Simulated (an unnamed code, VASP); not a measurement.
# The cost of calculations on Be5Zn3Se8

The system is a periodic cell of composition Be5Zn3Se8. A run at the HSE06 level (64 atoms, 1×1×1 shifted k mesh) needed 44 min in VASP, with 1 MPI rank on an Intel Xeon.

Cell: 64 atoms, edges of 10.645 Å, angles of 90°, 18.85 Å³ per atom. Single points with forces and stress, run with VASP 6.6.1. Settings: a 1×1×1 shifted k mesh; no spin polarisation; symmetry off. Each run used 1 MPI rank on an Intel Xeon.

| Method | Basis | Gap (eV) | Pressure (GPa) | Largest force (eV/Å) | Wall time | Notes |
| --- | --- | --- | --- | --- | --- | --- |
| PBEsol | PAW (Be, Se, Zn), 500 eV | 2.97 | 0.3 | 0.017 | 9.9 min |  |
| HSE06 | PAW (Be, Se, Zn), 400 eV | 4.03 | 1.3 | 0.165 | 44 min | PRECFOCK = Fast |

No cost ratio is given, since the runs differ in settings. The time of HSE06 includes a first step with PBE, which took 6.7 min.

The cell is the same as above. Single point with forces, populations and analysis of states, run with the unnamed code. Settings: plane waves to 420 eV with PAW; a 1×1×1 shifted k mesh; no spin polarisation; symmetry off. HSE06 result: gap 4.02 eV, largest force 0.148 eV/Å.

Each step of the HSE06 (VASP) run was launched with `mpirun -np 1 vasp_std > vasp.out`.

Each time is the wall time of a single run on a host shared with other jobs, which makes it rough. The unnamed code was a development build of December 2026. Gaps are read on the k mesh, which can miss the band edges. Results belong to these settings; their convergence is not shown here.
